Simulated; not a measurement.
# Timings for CH7NOSi2: PBE, CCSD(T) and more

CH7NOSi2 (SMILES N=C(O)[SiH2][SiH3]) has 12 atoms, and is taken here as neutral and with spin multiplicity 1. A run at the CCSD(T)/def2-TZVPP level (275 basis functions) took 3.3 min, on 4 threads of an Arm Neoverse V2. Every run below took under five minutes.

Neighbour distances include: Si–Si 2.34 Å, Si–C 1.90 Å, C–O 1.35 Å, C–N 1.26 Å. Single points, run with an electronic-structure code. Each one ran with 4 threads of an Arm Neoverse V2.

| Method | Basis | Energy (hartree) | Correlation energy (hartree) | HOMO–LUMO gap (eV) | Dipole (D) | Wall time | Notes |
| --- | --- | --- | --- | --- | --- | --- | --- |
| PBE-D4 | def2-TZVPP (275 functions) | −750.86385 | – | 4.85 | 0.79 | 2.8 s | also forces |
| r²SCAN-D4 | def2-TZVPP (275 functions) | −751.21095 | – | 5.30 | 0.86 | 5.0 s | also forces |
| PBE0-D4 | def2-TZVPP (275 functions) | −750.92365 | – | 7.18 | – | 3.4 s |  |
| ωB97M-V | def2-TZVPP (275 functions) | −751.23989 | – | 11.43 | 1.04 | 13 s | also forces |
| ωB97X-V | def2-TZVPP (275 functions) | −751.20722 | – | 11.75 | – | 8.5 s |  |
| B2PLYP | def2-TZVPP (275 functions) | −750.98116 | – | – | – | 6.5 s | 13 frozen orbitals |
| MP2 | def2-QZVPP (521 functions) | −750.13691 | −0.91190 | – | – | 26 s | 13 frozen orbitals |
| CCSD(T) | def2-TZVPP (275 functions) | −750.13668 | −0.93736 | – | – | 3.3 min | 13 frozen orbitals |

On like hardware and at like settings, r²SCAN-D4/def2-TZVPP took about 1.8 times as long as PBE-D4/def2-TZVPP, and ωB97M-V/def2-TZVPP about 4.5 times. No ratio to PBE-D4/def2-TZVPP is drawn for the other higher levels, since the runs differ in settings.

The CCSD(T)/def2-TZVPP run was launched with `dft run in.yaml --threads 4 --pin off --events-out ev --progress --plain --max-ram 10444MiB`.

Times are wall-clock times, each measured once on a host shared with other jobs, which makes it rough. The program was a development build of December 2026, and later builds may differ in speed. Unless noted, its times include a search for a lower state from other starts. Results belong to these settings; their convergence is not shown here.
